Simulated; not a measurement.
# The cost of calculations on NaSiHO

NaSiHO has 4 atoms, and is taken here as neutral and with spin multiplicity 1. A run at the r²SCAN-D4/def2-SVP level (52 basis functions) needed 1.5 s, on 1 thread of an Arm Neoverse V1. Every run below took under ten seconds.

Neighbour distances: Na–Si 2.79 Å, Si–O 1.50 Å, Na–O 2.17 Å, Na–H 1.59 Å. Single points, run with an electronic-structure code. Each run used 1 thread of an Arm Neoverse V1.

| Method | Basis | Energy (hartree) | Wall time | Notes |
| --- | --- | --- | --- | --- |
| r²SCAN-D4 | def2-SVP (52 functions) | −527.26162 | 1.5 s | no search from other starts |
| HF | STO-3G (24 functions) | −519.75442 | 0.16 s |  |

No ratio is drawn from the two times, since the runs differ in settings.

The r²SCAN-D4/def2-SVP run was launched with `dft run input.yaml --threads 1 --pin off --max-ram 2610MiB --events-out events.jsonl --progress --plain --runs-dir runs`.

Times are wall-clock times, each measured once on a shared host, where other jobs can slow it. The program was a development build of December 2026, and later builds may differ in speed. Unless noted, its times include a search for a lower state from other starts. Results belong to these settings; their convergence is not shown here.
